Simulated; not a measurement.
# C2H6Al: results and run times by method

C2H6Al (SMILES [CH2+][CH2][AlH2]) has 9 atoms, and is taken here with a charge of +1 and with spin multiplicity 1. A geometry optimisation at the PBE0-D4/def2-TZVP level (135 basis functions) needed 26 s, on 2 threads of an Arm Neoverse V1. Every run below took under a minute.

Neighbour distances at the start: Al–C 2.19 Å, C–C 1.35 Å, Al–H 1.52 to 1.53 Å, C–H 1.08 to 1.10 Å. Geometry optimisation, run with an electronic-structure code. Settings: def2-TZVP (135 functions). PBE0-D4 took 26 s on 2 threads of an Arm Neoverse V1. Result: energy −321.75332 hartree.

Neighbour distances at the start: Al–C 2.42 Å, C–C 1.36 Å, Al–H 1.57 Å, C–H 1.11 Å. Geometry optimisation, run with an electronic-structure code. Settings: def2-SVP (76 functions). B3LYP-D4 took 20 s on 1 thread of an Arm Neoverse V2. Result: energy −321.82936 hartree.

The PBE0-D4/def2-TZVP run was launched with `dft run in.yaml --threads 2 --pin off --events-out ev --progress --plain --max-ram 4352MiB`.

Each time is the wall time of a single run on a shared host, where other jobs can slow it. The program was a development build of December 2026, and later builds may differ in speed. Unless noted, its times include a search for a lower state from other starts. The results hold for the settings shown, and need not be converged.
